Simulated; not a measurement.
How long does CCSD(T) take for Si2H2Cl2F?

Si2H2Cl2F (SMILES F[Si+](Cl)[SiH2]Cl) has 7 atoms, and is taken here with a charge of +1 and with spin multiplicity 1. A run at the CCSD(T)/def2-SVP level (96 basis functions) finished in 14 s, on 1 thread of an Intel Xeon at 2.5 GHz (Skylake/Cascade Lake). Every run below took under a minute.

Neighbour distances: Si–Cl 2.00 to 2.04 Å, Si–Si 2.42 Å, Si–F 1.60 Å, Si–H 1.49 Å. Single points, computed with an electronic-structure code. Each run used 1 thread of an Intel Xeon at 2.5 GHz (Skylake/Cascade Lake).

Method   Basis                       Energy (hartree)  Correlation energy (hartree)  HOMO–LUMO gap (eV)  Wall time  Notes
PBE0     def2-TZVPD (236 functions)  −1599.72587       –                             5.65                36 s       also forces
MP2      def2-TZVPP (227 functions)  −1598.26033       −0.83266                      –                   23 s       21 frozen orbitals
CCSD(T)  def2-SVP (96 functions)     −1597.44490       −0.68465                      –                   14 s       21 frozen orbitals

No ratio to PBE0/def2-TZVPD is drawn for MP2/def2-TZVPP or CCSD(T)/def2-SVP, since the runs differ in settings.

Another geometry was used too. Neighbour distances: Si–Cl 1.94 to 1.98 Å, Si–Si 2.40 Å, Si–F 1.59 Å, Si–H 1.47 Å. Single point, run with an electronic-structure code. Settings: def2-SVP (96 functions); no search from other starts. r²SCAN-D4 took 5.7 s on 1 thread of an Intel Xeon at 2.5 GHz (Skylake/Cascade Lake). Result: energy −1599.54900 hartree, HOMO–LUMO gap 3.94 eV.

The CCSD(T)/def2-SVP run was launched with:
    dft run input.yaml --threads 1 --pin off --max-ram 2610MiB --events-out events.jsonl --progress --plain --runs-dir runs

Times are wall-clock times, each measured once on a host shared with other jobs, which makes it rough. The times of the program are those of a development build of December 2026. Unless noted, its times include a search for a lower state from other starts. Results belong to these settings; their convergence is not shown here.
